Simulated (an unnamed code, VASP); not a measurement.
# HfSiO4 at 4 levels of theory: results, times and hardware

The system is a crystal of composition HfSiO4.

Cell: 6 atoms, space group F-43m, edges of 5.838 Å, angles of 60°, 23.45 Å³ per atom. Single points, run with the unnamed code. Settings: no spin polarisation. Each one ran with 1 thread of an Intel Xeon at 2.7 GHz.

| Method | Basis | k mesh | Gap (eV) | Pressure (GPa) | Largest force (eV/Å) | Notes |
| --- | --- | --- | --- | --- | --- | --- |
| PBE | PAW, 420 eV | 6×6×6 | 4.76 | 0.0 | 0.006 | also forces, stress, bands on a path, DOS, Bader charges, populations and fields on a grid |
| r²SCAN | PAW, 500 eV | 6×6×6 | 5.33 | – | – | started from an earlier run; also analysis of states |
| HSE06 | PAW, 420 eV | 4×4×4 | 6.27 | −2.5 | 0.217 | also forces, stress, bands on a path, DOS, populations and fields on a grid |

No ratio to PBE is drawn for r²SCAN or HSE06, since the runs differ in settings.

The cell is the same as above. Single points with forces and stress, computed with VASP 6.6.1. Settings: plane waves to 520 eV with PAW (Hf_pv, O, Si); no spin polarisation.

| Method | k mesh | Gap (eV) | Pressure (GPa) | Largest force (eV/Å) | Wall time | Hardware | Notes |
| --- | --- | --- | --- | --- | --- | --- | --- |
| PBE | 6×6×6 | 4.77 | −0.4 | 0.196 | 43 s | 1 MPI rank, Intel Xeon 6975P-C (Granite Rapids) |  |
| r²SCAN | 6×6×6 | 5.33 | −2.9 | 0.041 | 2.4 min | 1 MPI rank, Intel Xeon 6975P-C (Granite Rapids) |  |
| HSE06 | 4×4×4 | 6.28 | −3.3 | 0.065 | 31 min | 1 MPI rank, AMD EPYC (Zen 5) | PRECFOCK = Fast; also fields on a grid |

On like hardware and at like settings, r²SCAN took about 3.3 times as long as PBE. No ratio to PBE is drawn for HSE06, since the runs differ in hardware and settings. The gap is 0.56 eV wider with r²SCAN than with PBE. The times of r²SCAN and HSE06 include a first step with PBE, which took 37 s and 32 s.

Starting cell: 6 atoms, space group F-43m, edges of 4.401 Å, angles of 60°, 10.05 Å³ per atom. Relaxation of cell and atoms, run with VASP 6.6.1. Settings: plane waves to 660 eV with PAW (Hf_pv, O, Si); a 6×6×6 k mesh; no spin polarisation. r²SCAN+rVV10 took 16 min with 1 MPI rank on an Intel Xeon. Result: relaxed volume 10.14 Å³/atom, no gap.

The time of r²SCAN+rVV10 includes a first relaxation with PBE, which took 1.8 min.

The HSE06 (unnamed code) run was launched with `dft run input.yaml --threads 1 --pin off --max-ram 2560MiB --backend cpu --events-out ev --progress --plain --runs-dir out`.

Each time is the wall time of a single run on a shared host, where other jobs can slow it. Gaps are read on the k mesh, which can miss the band edges. Results belong to these settings; their convergence is not shown here.
